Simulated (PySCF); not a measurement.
# C2H9ClSi2: results and run times by method

C2H9ClSi2 (SMILES C[SiH2][SiH2]CCl) has 14 atoms, and is taken here as neutral and with spin multiplicity 1. A TDDFT calculation at the PBE0/def2-SVPD level (187 basis functions) took 17 s in PySCF, on 1 thread of an Arm Neoverse V2. Every run below took under a minute.

Neighbour distances include: Si–Si 2.32 Å, C–Cl 1.79 Å, Si–C 1.90 to 1.92 Å, Si–H 1.47 Å. TDDFT calculations with polarisability, computed with PySCF 2.14.0 (with in-house routines). Settings: def2-SVPD (187 functions); density fitting. Hardware for each run: 1 thread of an Arm Neoverse V2.
- PBE (1 singlet): 19 s; lowest singlet excitation 5.77 eV, HOMO–LUMO gap 5.63 eV
- PBE0 (6 singlets and 2 triplets): 17 s; lowest singlet excitation 6.53 eV, HOMO–LUMO gap 7.73 eV

No ratio is drawn from the two times, since the runs differ in settings.

Each time is the wall time of a single run on a host shared with other jobs, which makes it rough. Results belong to these settings; their convergence is not shown here.
